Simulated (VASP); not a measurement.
# NpAs2: results and run times by method

The system is a crystal of composition NpAs2. A run at the r²SCAN level (6 atoms, 5×5×3 k mesh) took 4.4 min in VASP, with 1 MPI rank on an Intel Xeon 6975P-C (Granite Rapids). Every run below took under five minutes.

Cell: 6 atoms, space group P4/nmm, edges of 3.930, 3.930 and 8.137 Å, angles of 90°, 20.95 Å³ per atom. Single points with forces and stress, computed with VASP 6.6.1. Settings: a 5×5×3 k mesh; no spin polarisation.

| Method | Basis | Gap (eV) | Pressure (GPa) | Largest force (eV/Å) | Wall time | Hardware | Notes |
| --- | --- | --- | --- | --- | --- | --- | --- |
| PBE | PAW (As, Np), 500 eV | none | −3.2 | 0.237 | 52 s | 1 MPI rank, Intel Xeon Platinum 8488C (Sapphire Rapids) |  |
| r²SCAN | PAW (As, Np), 800 eV | none | −3.7 | 0.270 | 4.4 min | 1 MPI rank, Intel Xeon 6975P-C (Granite Rapids) | also fields on a grid |

No ratio is drawn from the two times, since the runs differ in hardware and settings. The time of r²SCAN includes a first step with PBE, which took 71 s.

Each step of the r²SCAN run was launched with `mpirun -np 1 vasp_std > vasp.out`.

Times are wall-clock times, each measured once on a host shared with other jobs, which makes it rough. The results hold for the settings shown, and need not be converged.
